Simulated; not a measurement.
C3H7NOSi at 11 levels of theory: results, times and hardware

C3H7NOSi (SMILES CO[SiH](C)C#N) has 13 atoms, and is taken here as neutral and with spin multiplicity 1. A run at the CCSD(T)/def2-TZVPP level (295 basis functions) finished in 4.4 min, on 4 threads of an AMD EPYC 9R45 (Zen 5). Every run below took under five minutes.

Neighbour distances include: Si–O 1.63 Å, Si–C 1.84 to 1.87 Å, C–O 1.41 Å, C–N 1.15 Å. Single points, computed with an electronic-structure code. Each one ran with 4 threads of an AMD EPYC 9R45 (Zen 5).

Method     Basis                       Energy (hartree)  Correlation energy (hartree)  HOMO–LUMO gap (eV)  Dipole (D)  Wall time  Notes
LDA        def2-TZVPP (295 functions)  −534.88940        –                             5.49                –           0.90 s
BLYP-D4    def2-TZVPP (295 functions)  −538.08972        –                             5.73                –           1.2 s
B97M-V     def2-TZVPP (295 functions)  −538.05041        –                             6.36                –           4.5 s
r²SCAN-D4  def2-TZVPP (295 functions)  −537.98750        –                             6.23                3.41        2.5 s      also forces
HSE06-D4   def2-TZVPP (295 functions)  −537.72367        –                             7.41                –           2.1 s
LC-ωPBE    def2-TZVPP (295 functions)  −537.89700        –                             13.33               –           1.6 s
PBE0-D4    def2-TZVPP (295 functions)  −537.74402        –                             8.20                –           1.8 s
B2PLYP     def2-TZVPP (295 functions)  −537.84061        –                             –                   –           3.5 s      10 frozen orbitals
MP2        def2-QZVPP (565 functions)  −537.22712        −1.11091                      –                   –           14 s       10 frozen orbitals
RPA@PBE    def2-TZVPP (295 functions)  −537.71564        −1.68601                      –                   –           3.2 s      10 frozen orbitals
CCSD(T)    def2-TZVPP (295 functions)  −537.21943        −1.12363                      –                   –           4.4 min    10 frozen orbitals

At the same numerical settings on the same kind of machine, B2PLYP/def2-TZVPP took about 2.8 times as long as BLYP-D4/def2-TZVPP, RPA@PBE/def2-TZVPP about 2.6 times and CCSD(T)/def2-TZVPP about 210 times. No ratio to BLYP-D4/def2-TZVPP is drawn for r²SCAN-D4/def2-TZVPP or MP2/def2-QZVPP, since the runs differ in settings.

The CCSD(T)/def2-TZVPP run was launched with:
    dft run in.yaml --threads 4 --pin off --events-out ev --progress --plain --max-ram 10444MiB

Times are wall-clock times, each measured once on a shared host, where other jobs can slow it. The program was a development build of December 2026, and later builds may differ in speed. Unless noted, its times include a search for a lower state from other starts. Results belong to these settings; their convergence is not shown here.
